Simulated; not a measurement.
# CBLiN at 2 levels of theory: results, times and hardware

CBLiN (SMILES [Li-]1[B]2[C]=[N+]12) has 4 atoms, and is taken here as neutral and with spin multiplicity 2. A run at the r²SCAN-D4/def2-SVP level (51 basis functions) needed 1.4 s, on 2 threads of an Arm Neoverse V1.

Neighbour distances include: C–N 1.25 Å, B–N 1.50 Å, B–C 1.55 Å, Li–N 1.92 Å. Single points, computed with an electronic-structure code. Settings: unrestricted. Hardware for each run: 2 threads of an Arm Neoverse V1.
- r²SCAN-D4 (def2-SVP, 51 functions; no search from other starts): 1.4 s; energy −124.92770 hartree
- HF (STO-3G, 20 functions): 0.12 s; energy −122.70847 hartree

No ratio is drawn from the two times, since the runs differ in settings.

The r²SCAN-D4/def2-SVP run was launched with `dft run input.yaml --threads 2 --pin off --max-ram 4350MiB --events-out events.jsonl --progress --plain --runs-dir runs`.

Each time is the wall time of a single run on a host shared with other jobs, which makes it rough. The program was a development build of December 2026, and later builds may differ in speed. Unless noted, its times include a search for a lower state from other starts. The results hold for the settings shown, and need not be converged.
